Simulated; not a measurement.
# How long does CCSD(T) take for C6H10Cl?

C6H10Cl (SMILES CC=C(Cl)[C+](C)C) has 17 atoms, and is taken here with a charge of +1 and with spin multiplicity 1. A run at the CCSD(T)/def2-SVP level (152 basis functions) needed 35 s, on 4 threads of an Arm Neoverse V2. Every run below took under a minute.

Neighbour distances: C–Cl 1.74 Å, C–C 1.38 to 1.48 Å, C–H 1.09 to 1.11 Å. Single points, computed with an electronic-structure code. Each run used 4 threads of an Arm Neoverse V2.
- MP2 (def2-TZVPP, 368 functions; 11 frozen orbitals): 11 s; energy −693.51973 hartree, correlation energy −1.16777 hartree
- CCSD(T) (def2-SVP, 152 functions; 11 frozen orbitals): 35 s; energy −692.99429 hartree, correlation energy −1.05571 hartree

No ratio is drawn from the two times, since the runs differ in settings.

Another geometry was used too. Neighbour distances: C–Cl 1.75 Å, C–C 1.37 to 1.46 Å, C–H 1.08 to 1.09 Å. Single point, run with an electronic-structure code. Settings: def2-SVP (152 functions); no search from other starts. r²SCAN-D4 took 1.8 s on 4 threads of an Arm Neoverse V2. Result: energy −694.07484 hartree.

The CCSD(T)/def2-SVP run was launched with `dft run input.yaml --threads 4 --pin off --max-ram 7830MiB --events-out events.jsonl --progress --plain --runs-dir runs`.

Times are wall-clock times, each measured once on a host shared with other jobs, which makes it rough. The program was a development build of December 2026, and later builds may differ in speed. Unless noted, its times include a search for a lower state from other starts. Results belong to these settings; their convergence is not shown here.
